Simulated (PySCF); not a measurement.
# How long does PBE0 take for C7H16BOP?

C7H16BOP (SMILES [BH3-][PH+](COC)C1=CCCC1) has 26 atoms, and is taken here as neutral and with spin multiplicity 1. An NMR calculation at the PBE0/pcSseg-1 level (257 basis functions) took 69 s in PySCF, on 1 thread of an Arm Neoverse V2. Every run below took under five minutes.

Neighbour distances include: C–P 1.80 to 1.84 Å, B–P 1.91 Å, C–O 1.39 to 1.40 Å, C–C 1.34 to 1.54 Å. NMR calculations, computed with PySCF 2.14.0 (with in-house routines). Settings: pcSseg-1 (257 functions); density fitting. Hardware for each run: 1 thread of an Arm Neoverse V2.

| Method | Mean C shielding (ppm) | Mean H shielding (ppm) | HOMO–LUMO gap (eV) | Wall time | Notes |
| --- | --- | --- | --- | --- | --- |
| KT2 | 108.3 | 28.30 | 4.75 | 84 s |  |
| PBE0 | 107.5 | 28.43 | 6.80 | 69 s | continuum solvent, benzene |

No cost ratio is given, since the runs differ in settings.

Each time is the wall time of a single run on a shared host, where other jobs can slow it. Results belong to these settings; their convergence is not shown here.
